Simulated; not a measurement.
# The cost of calculations on C2H7Al2

C2H7Al2 has 11 atoms, and is taken here with a charge of +1 and with spin multiplicity 1. A run at the CCSD(T)/def2-SVP level (99 basis functions) needed 2.6 s, on 2 threads of an Arm Neoverse V2. Every run below took under ten seconds.

Neighbour distances: Al–Al 2.66 Å, Al–C 1.93 to 2.15 Å, Al–H 1.56 Å, C–H 1.10 to 1.11 Å. Single points, run with an electronic-structure code. Each one ran with 2 threads of an Arm Neoverse V2.

| Method | Basis | Energy (hartree) | Correlation energy (hartree) | Wall time | Notes |
| --- | --- | --- | --- | --- | --- |
| MP2 | def2-TZVPP (244 functions) | −563.93880 | −0.49771 | 3.3 s | 12 frozen orbitals |
| CCSD(T) | def2-SVP (99 functions) | −563.65253 | −0.46889 | 2.6 s | 12 frozen orbitals |

No ratio is drawn from the two times, since the runs differ in settings.

Another geometry was used too. Neighbour distances: Al–Al 2.63 Å, Al–C 1.99 to 2.27 Å, Al–H 1.53 Å, C–H 1.10 to 1.11 Å. Single point, run with an electronic-structure code. Settings: def2-SVP (99 functions); no search from other starts. r²SCAN-D4 took 1.6 s on 2 threads of an Arm Neoverse V2. Result: energy −564.68786 hartree.

The CCSD(T)/def2-SVP run was launched with `dft run input.yaml --threads 2 --pin off --max-ram 4350MiB --events-out events.jsonl --progress --plain --runs-dir runs`.

Each time is the wall time of a single run on a shared host, where other jobs can slow it. The times of the program are those of a development build of December 2026. Unless noted, its times include a search for a lower state from other starts. Results belong to these settings; their convergence is not shown here.
